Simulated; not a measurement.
# How long does CCSD(T) take for C4H4BrClSi?

C4H4BrClSi (SMILES ClC1=C[SiH](Br)C=C1) has 11 atoms, and is taken here as neutral and with spin multiplicity 1. A run at the CCSD(T)/def2-SVP level (144 basis functions) needed 1.9 min, on 2 threads of an Intel Xeon at 2.5 GHz (Skylake/Cascade Lake). Every run below took under five minutes.

Neighbour distances include: Si–Br 2.25 Å, C–Cl 1.74 Å, Si–C 1.87 to 1.88 Å, C–C 1.36 to 1.49 Å. Single points, run with an electronic-structure code. Each one ran with 2 threads of an Intel Xeon at 2.5 GHz (Skylake/Cascade Lake).
- MP2 (def2-TZVPP, 312 functions; 23 frozen orbitals): 64 s; energy −3475.94901 hartree, correlation energy −1.20235 hartree
- CCSD(T) (def2-SVP, 144 functions; 23 frozen orbitals): 1.9 min; energy −3475.05402 hartree, correlation energy −1.05681 hartree

No ratio is drawn from the two times, since the runs differ in settings.

Another geometry was used too. Neighbour distances include: Si–Br 2.22 Å, C–Cl 1.72 Å, Si–C 1.88 Å, C–C 1.34 to 1.46 Å. Single point, computed with an electronic-structure code. Settings: def2-SVP (144 functions); no search from other starts. r²SCAN-D4 took 10 s on 2 threads of an Intel Xeon at 2.5 GHz (Skylake/Cascade Lake). Result: energy −3477.88391 hartree, HOMO–LUMO gap 3.24 eV.

The CCSD(T)/def2-SVP run was launched with `dft run input.yaml --threads 2 --pin off --max-ram 5220MiB --events-out events.jsonl --progress --plain --runs-dir runs`.

Times are wall-clock times, each measured once on a shared host, where other jobs can slow it. The program was a development build of December 2026, and later builds may differ in speed. Unless noted, its times include a search for a lower state from other starts. The results hold for the settings shown, and need not be converged.
